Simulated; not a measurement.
# The cost of calculations on C2H7GaOSi

C2H7GaOSi (SMILES C[C](=O)[GaH][SiH3]) has 12 atoms, and is taken here as neutral and with spin multiplicity 1. A run at the CCSD(T)/def2-TZVPP level (281 basis functions) took 6.4 min, on 4 threads of an Arm Neoverse V2. Every run below took under ten minutes.

Neighbour distances include: Ga–Si 2.41 Å, Ga–C 1.99 Å, C–O 1.22 Å, C–C 1.49 Å. Single points, run with an electronic-structure code. Each run used 4 threads of an Arm Neoverse V2.

| Method | Basis | Energy (hartree) | Correlation energy (hartree) | HOMO–LUMO gap (eV) | Dipole (D) | Wall time | Notes |
| --- | --- | --- | --- | --- | --- | --- | --- |
| LDA | def2-TZVPP (281 functions) | −2364.54794 | – | 2.89 | – | 1.6 s |  |
| BLYP-D4 | def2-TZVPP (281 functions) | −2370.07246 | – | 2.95 | – | 2.5 s |  |
| B97M-V | def2-TZVPP (281 functions) | −2369.57541 | – | 3.27 | – | 13 s |  |
| r²SCAN-D4 | def2-TZVPP (281 functions) | −2369.91598 | – | 3.33 | 2.58 | 6.0 s | also forces |
| HSE06-D4 | def2-TZVPP (281 functions) | −2369.47240 | – | 4.13 | – | 4.6 s |  |
| PBE0-D4 | def2-TZVPP (281 functions) | −2369.48842 | – | 4.89 | – | 4.4 s |  |
| r²SCANh-D4 | def2-TZVPP (281 functions) | −2369.89373 | – | 4.05 | – | 7.0 s |  |
| B2PLYP | def2-TZVPP (281 functions) | −2369.42525 | – | – | – | 8.5 s | 17 frozen orbitals |
| MP2 | def2-QZVPP (540 functions) | −2368.16677 | −1.21253 | – | – | 36 s | 17 frozen orbitals |
| RPA@PBE | def2-TZVPP (281 functions) | −2368.33502 | −1.52419 | – | – | 8.5 s | 17 frozen orbitals |
| CCSD(T) | def2-TZVPP (281 functions) | −2367.89572 | −0.99773 | – | – | 6.4 min | 17 frozen orbitals |

At the same numerical settings on the same kind of machine, B2PLYP/def2-TZVPP took about 5.2 times as long as LDA/def2-TZVPP, RPA@PBE/def2-TZVPP about 5.2 times and CCSD(T)/def2-TZVPP about 230 times. No ratio to LDA/def2-TZVPP is drawn for r²SCAN-D4/def2-TZVPP or MP2/def2-QZVPP, since the runs differ in settings.

The CCSD(T)/def2-TZVPP run was launched with `dft run in.yaml --threads 4 --pin off --events-out ev --progress --plain --max-ram 10444MiB`.

Each time is the wall time of a single run on a host shared with other jobs, which makes it rough. The times of the program are those of a development build of December 2026. Unless noted, its times include a search for a lower state from other starts. Results belong to these settings; their convergence is not shown here.
